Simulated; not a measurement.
BSiH4O: results and run times by method

BSiH4O has 7 atoms, and is taken here as neutral and with spin multiplicity 2. A run at the CCSD(T)/def2-TZVPP level (160 basis functions) took 77 s, on 2 threads of an Arm Neoverse V1. Every run below took under five minutes.

Neighbour distances include: Si–O 2.15 Å, B–Si 1.88 Å, Si–H 1.50 Å, O–H 0.96 to 0.97 Å. Single points, run with an electronic-structure code. Settings: def2-TZVPP (160 functions); unrestricted. Each run used 2 threads of an Arm Neoverse V1.

Method     Energy (hartree)  Correlation energy (hartree)  Wall time  Notes
PBE-D4     −391.62387        –                             3.9 s
r²SCAN-D4  −391.81034        –                             8.0 s
B3LYP-D4   −391.92833        –                             4.7 s
PBE0-D4    −391.65296        –                             5.5 s
ωB97M-V    −391.82202        –                             15 s
CCSD(T)    −391.24175        −0.51088                      77 s       7 frozen orbitals

No ratio to PBE-D4 is drawn for the higher levels, because of different settings or searches for a lower state.

The CCSD(T) run was launched with:
    dft run in.yaml --threads 2 --pin off --events-out ev --progress --plain --max-ram 4352MiB

Times are wall-clock times, each measured once on a host shared with other jobs, which makes it rough. The times of the program are those of a development build of December 2026. Unless noted, its times include a search for a lower state from other starts. Results belong to these settings; their convergence is not shown here.
